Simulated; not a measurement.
# CH3S2: results and run times by method

CH3S2 has 6 atoms, and is taken here with a charge of −1 and with spin multiplicity 1. A run at the CCSD(T)/def2-TZVPPD level (190 basis functions) needed 28 s, on 2 threads of an AMD EPYC 9B14. Every run below took under a minute.

Neighbour distances: C–S 1.58 Å, S–H 1.34 to 1.57 Å. No bond of normal length joins CHS and H2S, which come within 2.19 Å. Single points, run with an electronic-structure code. Settings: def2-TZVPPD (190 functions). Each one ran with 2 threads of an AMD EPYC 9B14.
- PBE-D4: 2.1 s; energy −835.83263 hartree
- r²SCAN-D4: 3.1 s; energy −836.13827 hartree
- B3LYP-D4: 2.2 s; energy −836.26695 hartree
- PBE0-D4: 2.1 s; energy −835.88658 hartree, HOMO–LUMO gap 2.55 eV
- ωB97M-V: 6.0 s; energy −836.14323 hartree
- CCSD(T) (11 frozen orbitals): 28 s; energy −835.18321 hartree, correlation energy −0.62440 hartree

At the same numerical settings on the same kind of machine, r²SCAN-D4 took about 1.5 times as long as PBE-D4, ωB97M-V about 2.9 times and CCSD(T) about 14 times. The highest filled level lies above zero in at least one run, where the extra charge is then held only by the finite basis.

The CCSD(T) run was launched with `dft run in.yaml --threads 2 --pin off --events-out ev --progress --plain --max-ram 4352MiB`.

Times are wall-clock times, each measured once on a shared host, where other jobs can slow it. The times of the program are those of a development build of December 2026. Unless noted, its times include a search for a lower state from other starts. Results belong to these settings; their convergence is not shown here.
